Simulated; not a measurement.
# Li32ICl31 at 2 levels of theory: results, times and hardware

The system is a supercell of composition Li32ICl31. A run at the HSE06 level (64 atoms, 1×1×1 shifted k mesh) took 2.7 min, on 7 threads of an Arm Neoverse V2. Every run below took under five minutes.

Cell: 64 atoms, edges of 10.133 Å, angles of 90°, 16.26 Å³ per atom. Single point with forces, populations and analysis of states, run with an electronic-structure code. Settings: plane waves to 420 eV with PAW; a 1×1×1 shifted k mesh; no spin polarisation; symmetry off. HSE06 took 2.7 min on 7 threads of an Arm Neoverse V2. Result: gap 7.60 eV, largest force 0.023 eV/Å.

Starting cell: 64 atoms, edges of 10.133 Å, angles of 90°, 16.26 Å³ per atom. Its atoms' positions may differ from those above. Relaxation of the atoms, run with an electronic-structure code. Further output: populations. Settings: plane waves to 420 eV with PAW; a 1×1×1 shifted k mesh; no spin polarisation; symmetry off. PBEsol took 21 s on 7 threads of an Arm Neoverse V2. Result: gap 6.18 eV.

The HSE06 run was launched with `dft run in.yaml --threads 7 --pin off --max-ram 13300MiB --runs-dir r --events-out ev --progress --plain`.

Each time is the wall time of a single run on a shared host, where other jobs can slow it. The program was a development build of December 2026, and later builds may differ in speed. Gaps lie between the cell's highest filled and lowest empty level on the k mesh. The results hold for the settings shown, and need not be converged.
